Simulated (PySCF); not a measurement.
# Timings for C5H6OSe: LDA and PBE0

C5H6OSe (SMILES OCc1cc[se]c1) has 13 atoms, and is taken here as neutral and with spin multiplicity 1. A TDDFT calculation at the PBE0/def2-SVPD level (212 basis functions) finished in 55 s in PySCF, on 1 thread of an Arm Neoverse N1.

Neighbour distances include: C–Se 1.85 to 1.86 Å, C–O 1.41 Å, C–C 1.35 to 1.50 Å, O–H 0.96 Å. TDDFT calculations with polarisability, run with PySCF 2.14.0 (with in-house routines). Settings: density fitting. Each run used 1 thread of an Arm Neoverse N1.
- LDA (cc-pVDZ, 141 functions; 1 singlet; Tamm–Dancoff): 30 s; lowest singlet excitation 4.67 eV, HOMO–LUMO gap 4.29 eV
- PBE0 (def2-SVPD, 212 functions; 6 singlets and 2 triplets): 55 s; lowest singlet excitation 5.37 eV, HOMO–LUMO gap 6.23 eV

No ratio is drawn from the two times, since the runs differ in settings.

Each time is the wall time of a single run on a host shared with other jobs, which makes it rough. The results hold for the settings shown, and need not be converged.
